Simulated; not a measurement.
# What r²SCAN and PBE0 cost for Ge2H3F

Ge2H3F (SMILES [F][GeH]=[GeH2]) has 6 atoms, and is taken here as neutral and with spin multiplicity 3, which need not be its ground state. A run at the PBE0/def2-TZVPD level (175 basis functions) needed 27 s, on 1 thread of an Intel Xeon at 2.5 GHz (Skylake/Cascade Lake). Every run below took under a minute.

Neighbour distances: Ge–Ge 2.40 Å, Ge–F 1.77 Å, Ge–H 1.58 Å. Single point, computed with an electronic-structure code. Settings: def2-TZVPD (175 functions); unrestricted. PBE0 took 27 s on 1 thread of an Intel Xeon at 2.5 GHz (Skylake/Cascade Lake). Result: energy −4255.02195 hartree.

Another geometry was used too. Neighbour distances: Ge–Ge 2.32 Å, Ge–F 1.75 Å, Ge–H 1.55 Å. Single point, run with an electronic-structure code. Settings: def2-SVP (93 functions); unrestricted; no search from other starts. r²SCAN-D4 took 8.1 s on 1 thread of an Intel Xeon at 2.5 GHz (Skylake/Cascade Lake). Result: energy −4254.93691 hartree.

The PBE0/def2-TZVPD run was launched with `dft run input.yaml --threads 1 --pin off --max-ram 2610MiB --events-out events.jsonl --progress --plain --runs-dir runs`.

Each time is the wall time of a single run on a shared host, where other jobs can slow it. The program was a development build of December 2026, and later builds may differ in speed. Unless noted, its times include a search for a lower state from other starts. Results belong to these settings; their convergence is not shown here.
